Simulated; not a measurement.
# CH2OZn at 2 levels of theory: results, times and hardware

CH2OZn has 5 atoms, and is taken here as neutral and with spin multiplicity 1. A run at the r²SCAN-D4/def2-SVP level (69 basis functions) took 1.6 s, on 1 thread of an Arm Neoverse V2. Every run below took under ten seconds.

Neighbour distances: Zn–C 2.17 Å, C–O 1.16 Å. No bond of normal length joins COZn, H and H, which come within 0.84 Å. Single points, run with an electronic-structure code. Each one ran with 1 thread of an Arm Neoverse V2.

| Method | Basis | Energy (hartree) | Wall time | Notes |
| --- | --- | --- | --- | --- |
| r²SCAN-D4 | def2-SVP (69 functions) | −1893.42001 | 1.6 s | no search from other starts |
| HF | STO-3G (30 functions) | −1869.49778 | 1.1 s |  |

No cost ratio is given, since the runs differ in settings.

The r²SCAN-D4/def2-SVP run was launched with `dft run input.yaml --threads 1 --pin off --max-ram 2610MiB --events-out events.jsonl --progress --plain --runs-dir runs`.

Times are wall-clock times, each measured once on a host shared with other jobs, which makes it rough. The program was a development build of December 2026, and later builds may differ in speed. Unless noted, its times include a search for a lower state from other starts. Results belong to these settings; their convergence is not shown here.
